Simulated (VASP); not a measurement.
# The cost of calculations on Rb2VO2

The system is a crystal of composition Rb2VO2. A run at the r²SCAN+SOC level (5 atoms, 5×5×5 k mesh) took 84 min in VASP, with 1 MPI rank on an Intel Xeon (Emerald Rapids).

Cell: 5 atoms, space group I4/mmm, edges of 4.253, 4.253 and 7.353 Å, angles of 73.2°, 73.2° and 90°, 24.28 Å³ per atom. Single point with forces, stress and populations, computed with VASP 6.6.1. Settings: plane waves to 520 eV with PAW (O, Rb_sv, V_sv); a 5×5×5 k mesh; noncollinear spin. r²SCAN+SOC took 84 min with 1 MPI rank on an Intel Xeon (Emerald Rapids). Result: pressure 3.6 GPa, largest force 2.547 eV/Å.

The forces show that the atoms are well away from equilibrium. The time of r²SCAN+SOC includes a first step with PBE, which took 11 min.

Another cell: 5 atoms, space group I4/mmm, edges of 4.224, 4.224 and 7.303 Å, angles of 73.2°, 73.2° and 90°, 23.78 Å³ per atom. Single point with forces, stress and populations, run with VASP 6.6.1. Settings: plane waves to 520 eV with PAW (O, Rb_sv, V_sv); a 5×5×5 k mesh; noncollinear spin. PBE+U+SOC (U = 5.72 eV on V) took 27 min with 1 MPI rank on an Intel Xeon. Result: pressure 8.3 GPa, largest force 4.543 eV/Å.

The forces show that the atoms are well away from equilibrium.

Each step of the r²SCAN+SOC run was launched with `mpirun -np 1 vasp_ncl > vasp.out`.

Times are wall-clock times, each measured once on a shared host, where other jobs can slow it. Results belong to these settings; their convergence is not shown here.
